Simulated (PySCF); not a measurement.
# The cost of calculations on C8H22N2Si

C8H22N2Si (SMILES CC(C)N[Si](C)(C)NC(C)C) has 33 atoms, and is taken here as neutral and with spin multiplicity 1. An NMR calculation at the PBE0/pcSseg-1 level (304 basis functions) finished in 79 s in PySCF, on 2 threads of an AMD EPYC 7B13 (Zen 3). Every run below took under five minutes.

Neighbour distances include: Si–N 1.74 to 1.75 Å, Si–C 1.88 Å, C–N 1.45 Å, C–C 1.52 to 1.53 Å. NMR calculations, computed with PySCF 2.14.0 (with in-house routines). Settings: pcSseg-1 (304 functions); density fitting. Hardware for each run: 2 threads of an AMD EPYC 7B13 (Zen 3).

| Method | Mean C shielding (ppm) | Mean H shielding (ppm) | HOMO–LUMO gap (eV) | Wall time | Notes |
| --- | --- | --- | --- | --- | --- |
| PBE0 | 157.2 | 30.34 | 7.32 | 79 s | also field gradients and fields on a grid |
| ωB97X-D | 157.5 | 30.47 | 10.97 | 90 s |  |

No cost ratio is given, since the runs differ in settings.

Each time is the wall time of a single run on a host shared with other jobs, which makes it rough. Results belong to these settings; their convergence is not shown here.
